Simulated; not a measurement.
# The cost of calculations on C6H5CuN2S

C6H5CuN2S has 15 atoms, and is taken here as neutral and with spin multiplicity 3, which need not be its ground state. A run at the PBE0-D4/def2-TZVP level (360 basis functions) needed 63 s, on 4 threads of an Arm Neoverse V1. Every run below took under five minutes.

Neighbour distances include: Cu–N 1.79 to 1.86 Å, C–S 1.60 Å, C–N 1.19 to 1.35 Å, C–C 1.39 to 1.40 Å. Single points, computed with an electronic-structure code. Settings: def2-TZVP (360 functions); unrestricted; no search from other starts. Each run used 4 threads of an Arm Neoverse V1.
- PBE-D4 (started from an earlier run): 59 s; energy −2379.15582 hartree
- r²SCAN-D4 (started from an earlier run): 1.9 min; energy −2379.74072 hartree
- PBE0-D4: 63 s; energy −2379.17179 hartree

No ratio to PBE-D4 is drawn for r²SCAN-D4 or PBE0-D4, because of different settings or a start from an earlier run.

The PBE0-D4 run was launched with `dft run in.yaml --threads 4 --pin off --events-out ev --progress --plain --max-ram 4787MiB`.

Times are wall-clock times, each measured once on a host shared with other jobs, which makes it rough. The program was a development build of December 2026, and later builds may differ in speed. Results belong to these settings; their convergence is not shown here.
